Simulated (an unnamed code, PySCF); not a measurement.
# The cost of calculations on C5H7BF2O

C5H7BF2O (SMILES O=C1CCCC1B(F)F) has 16 atoms, and is taken here as neutral and with spin multiplicity 1. A run at the CCSD(T)/def2-SVP level (161 basis functions) needed 77 s in the unnamed code, on 4 threads of an Arm Neoverse V1.

Neighbour distances include: C–O 1.20 Å, B–F 1.32 Å, C–C 1.52 to 1.54 Å, B–C 1.57 Å. Single points, run with the unnamed code. Each run used 4 threads of an Arm Neoverse V1.

| Method | Basis | Energy (hartree) | Correlation energy (hartree) | Wall time | Notes |
| --- | --- | --- | --- | --- | --- |
| MP2 | def2-TZVPP (377 functions) | −493.82204 | −1.63584 | 13 s | 9 frozen orbitals |
| CCSD(T) | def2-SVP (161 functions) | −493.00281 | −1.39646 | 77 s | 9 frozen orbitals |

No cost ratio is given, since the runs differ in settings.

Another geometry was used too. Neighbour distances include: C–O 1.20 Å, B–F 1.31 to 1.32 Å, C–C 1.51 to 1.54 Å, B–C 1.59 Å. NMR calculation with field gradients, computed with PySCF 2.14.0 (with in-house routines). Settings: pcSseg-1 (188 functions); density fitting; PBE0. Result: mean C shielding 115.1 ppm, mean H shielding 29.50 ppm, HOMO–LUMO gap 6.38 eV.

Another geometry was used too. Neighbour distances include: C–O 1.20 Å, B–F 1.31 to 1.32 Å, C–C 1.51 to 1.54 Å, B–C 1.58 Å. Single point, computed with the unnamed code. Settings: def2-SVP (161 functions); no search from other starts. r²SCAN-D4 took 2.5 s on 4 threads of an Arm Neoverse V1. Result: energy −494.01829 hartree.

The CCSD(T)/def2-SVP run was launched with `dft run input.yaml --threads 4 --pin off --max-ram 7830MiB --events-out events.jsonl --progress --plain --runs-dir runs`.

Each time is the wall time of a single run on a shared host, where other jobs can slow it. The times of the unnamed code are those of a development build of December 2026. Unless noted, its times include a search for a lower state from other starts. Results belong to these settings; their convergence is not shown here.
